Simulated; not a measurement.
# How long does CCSD(T) take for Ga2N2H6F2?

Ga2N2H6F2 has 12 atoms, and is taken here as neutral and with spin multiplicity 1. A run at the CCSD(T)/def2-SVP level (150 basis functions) took 6.5 s, on 8 threads of an Intel Xeon 6975P-C (Granite Rapids). Every run below took under ten seconds.

Neighbour distances include: Ga–Ga 2.90 Å, Ga–F 1.77 Å, Ga–N 2.00 Å, Ga–H 1.55 Å. Single points, run with an electronic-structure code. Each run used 8 threads of an Intel Xeon 6975P-C (Granite Rapids).

| Method | Basis | Energy (hartree) | Correlation energy (hartree) | HOMO–LUMO gap (eV) | Dipole (D) | Wall time | Notes |
| --- | --- | --- | --- | --- | --- | --- | --- |
| LDA | def2-TZVPP (304 functions) | −4154.61012 | – | 6.24 | – | 0.80 s |  |
| BLYP-D4 | def2-TZVPP (304 functions) | −4162.95352 | – | 6.26 | – | 1.1 s |  |
| B97M-V | def2-TZVPP (304 functions) | −4162.02829 | – | 6.94 | – | 3.9 s |  |
| r²SCAN-D4 | def2-TZVPP (304 functions) | −4162.70048 | – | 7.16 | 3.39 | 2.4 s | also forces |
| BHLYP-D4 | def2-TZVPP (304 functions) | −4162.68231 | – | 10.47 | – | 2.1 s |  |
| HSE06-D4 | def2-TZVPP (304 functions) | −4162.02152 | – | 7.75 | – | 2.4 s |  |
| PBE0-D4 | def2-TZVPP (304 functions) | −4162.03723 | – | 8.51 | – | 2.0 s |  |
| PBE-QIDH | def2-TZVPP (304 functions) | −4161.32994 | – | – | – | 3.6 s | 22 frozen orbitals |
| MP2 | def2-TZVPP (304 functions) | −4159.52642 | −1.40922 | – | – | 2.8 s | 22 frozen orbitals |
| RPA@PBE | def2-TZVPP (304 functions) | −4160.16012 | −2.15629 | – | – | 3.2 s | 22 frozen orbitals |
| CCSD(T) | def2-SVP (150 functions) | −4158.43476 | −1.20114 | – | – | 6.5 s | 22 frozen orbitals |

With matching settings and hardware, PBE-QIDH/def2-TZVPP took about 3.1 times as long as BLYP-D4/def2-TZVPP, MP2/def2-TZVPP about 2.4 times and RPA@PBE/def2-TZVPP about 2.8 times. No ratio to BLYP-D4/def2-TZVPP is drawn for r²SCAN-D4/def2-TZVPP or CCSD(T)/def2-SVP, since the runs differ in settings.

The CCSD(T)/def2-SVP run was launched with `dft run in.yaml --threads 8 --pin off --events-out ev --progress --plain --max-ram 20889MiB`.

Times are wall-clock times, each measured once on a shared host, where other jobs can slow it. The program was a development build of December 2026, and later builds may differ in speed. Unless noted, its times include a search for a lower state from other starts. Results belong to these settings; their convergence is not shown here.
